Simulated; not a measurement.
# How long does CCSD(T) take for PH5S?

PH5S (SMILES P.S) has 7 atoms, and is taken here as neutral and with spin multiplicity 1. A run at the CCSD(T)/def2-TZVPPD level (184 basis functions) finished in 9.5 s, on 2 threads of an Intel Xeon 6975P-C (Granite Rapids). Every run below took under ten seconds.

Neighbour distances: S–H 1.34 Å, P–H 1.42 Å. No bond of normal length joins H2S and PH3, which come within 2.92 Å. Single points, computed with an electronic-structure code. Hardware for each run: 2 threads of an Intel Xeon 6975P-C (Granite Rapids).

| Method | Basis | Energy (hartree) | Correlation energy (hartree) | HOMO–LUMO gap (eV) | Wall time | Notes |
| --- | --- | --- | --- | --- | --- | --- |
| PBE-D4 | def2-TZVPPD (184 functions) | −742.21801 | – | – | 0.85 s |  |
| revPBE-D4 | def2-TZVPPD (184 functions) | −742.43230 | – | – | 0.90 s |  |
| B97M-V | def2-TZVPPD (184 functions) | −742.36869 | – | – | 3.3 s |  |
| r²SCAN-D4 | def2-TZVPPD (184 functions) | −742.49849 | – | – | 1.6 s |  |
| HF | STO-3G (23 functions) | −732.94489 | – | – | 0.05 s |  |
| HSE06-D4 | def2-TZVPPD (184 functions) | −742.26923 | – | – | 1.4 s |  |
| PBE0-D4 | def2-TZVPPD (184 functions) | −742.28463 | – | 7.38 | 1.2 s |  |
| ωB97M-V | def2-TZVPPD (184 functions) | −742.49286 | – | – | 3.2 s |  |
| B2PLYP | def2-TZVPPD (184 functions) | −742.29999 | – | – | 2.0 s | 10 frozen orbitals |
| MP2 | def2-QZVPPD (320 functions) | −741.60648 | −0.39380 | – | 6.0 s | 10 frozen orbitals |
| CCSD(T) | def2-TZVPPD (184 functions) | −741.62593 | −0.43427 | – | 9.5 s | 10 frozen orbitals |

At the same numerical settings on the same kind of machine, ωB97M-V/def2-TZVPPD took about as long as B97M-V/def2-TZVPPD, B2PLYP/def2-TZVPPD about 0.62 times as long and CCSD(T)/def2-TZVPPD about 2.9 times as long. A ratio under one can come from fewer iterations or a quieter host. No ratio to B97M-V/def2-TZVPPD is drawn for MP2/def2-QZVPPD, since the runs differ in settings.

The CCSD(T)/def2-TZVPPD run was launched with `dft run in.yaml --threads 2 --pin off --events-out ev --progress --plain --max-ram 5222MiB`.

Times are wall-clock times, each measured once on a shared host, where other jobs can slow it. The program was a development build of December 2026, and later builds may differ in speed. Unless noted, its times include a search for a lower state from other starts. Results belong to these settings; their convergence is not shown here.
